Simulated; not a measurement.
# Timings for AlSiH4OClF: r²SCAN, CCSD(T) and more

AlSiH4OClF (SMILES [F][Al]([Cl])[OH+][SiH3]) has 9 atoms, and is taken here with a charge of +1 and with spin multiplicity 1. A run at the CCSD(T)/def2-SVP level (102 basis functions) took 27 s, on 1 thread of an Intel Xeon at 2.5 GHz (Skylake/Cascade Lake). Every run below took under a minute.

Neighbour distances include: Al–Cl 2.04 Å, Al–F 1.63 Å, Si–O 1.83 Å, Al–O 1.83 Å. Single points, run with an electronic-structure code. Each one ran with 1 thread of an Intel Xeon at 2.5 GHz (Skylake/Cascade Lake).

| Method | Basis | Energy (hartree) | Correlation energy (hartree) | HOMO–LUMO gap (eV) | Wall time | Notes |
| --- | --- | --- | --- | --- | --- | --- |
| PBE0 | def2-TZVPD (248 functions) | −1169.07765 | – | 7.87 | 31 s | also forces |
| MP2 | def2-TZVPP (244 functions) | −1167.93794 | −0.86386 | – | 33 s | 17 frozen orbitals |
| CCSD(T) | def2-SVP (102 functions) | −1167.21230 | −0.71217 | – | 27 s | 17 frozen orbitals |

No ratio to PBE0/def2-TZVPD is drawn for MP2/def2-TZVPP or CCSD(T)/def2-SVP, since the runs differ in settings.

Another geometry was used too. Neighbour distances include: Al–Cl 1.99 Å, Al–F 1.63 Å, Si–O 1.88 Å, Al–O 1.79 Å. Single point, computed with an electronic-structure code. Settings: def2-SVP (102 functions); no search from other starts. r²SCAN-D4 took 7.8 s on 1 thread of an Intel Xeon at 2.5 GHz (Skylake/Cascade Lake). Result: energy −1168.91573 hartree, HOMO–LUMO gap 6.61 eV.

The CCSD(T)/def2-SVP run was launched with `dft run input.yaml --threads 1 --pin off --max-ram 2610MiB --events-out events.jsonl --progress --plain --runs-dir runs`.

Times are wall-clock times, each measured once on a shared host, where other jobs can slow it. The program was a development build of December 2026, and later builds may differ in speed. Unless noted, its times include a search for a lower state from other starts. The results hold for the settings shown, and need not be converged.
